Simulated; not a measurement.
# KBa2V2O7Cl: results and run times by method

The system is a periodic cell of composition KBa2V2O7Cl. A run at the r²SCAN level (26 atoms, 5×5×2 k mesh) took 3.1 min, on 1 thread of an Arm Neoverse V2. Every run below took under five minutes.

Cell: 26 atoms, space group P6_3mc, edges of 5.894, 5.894 and 15.274 Å, angles of 90°, 90° and 120°, 17.67 Å³ per atom. Single points with forces, stress, populations and field gradients, run with an electronic-structure code. Settings: a 5×5×2 k mesh; no spin polarisation. Each one ran with 1 thread of an Arm Neoverse V2.

| Method | Basis | Gap (eV) | Pressure (GPa) | Largest force (eV/Å) | Wall time |
| --- | --- | --- | --- | --- | --- |
| PBE | PAW, 420 eV | 3.07 | −3.0 | 0.930 | 86 s |
| r²SCAN | PAW, 500 eV | 3.41 | −5.8 | 1.364 | 3.1 min |

No ratio is drawn from the two times, since the runs differ in settings. The forces show that the atoms are well away from equilibrium.

The r²SCAN run was launched with `dft run input.yaml --threads 1 --pin off --max-ram 2560MiB --backend cpu --events-out ev --progress --plain --runs-dir out`.

Each time is the wall time of a single run on a shared host, where other jobs can slow it. The times of the program are those of a development build of December 2026. Gaps are read on the k mesh, which can miss the band edges. Results belong to these settings; their convergence is not shown here.
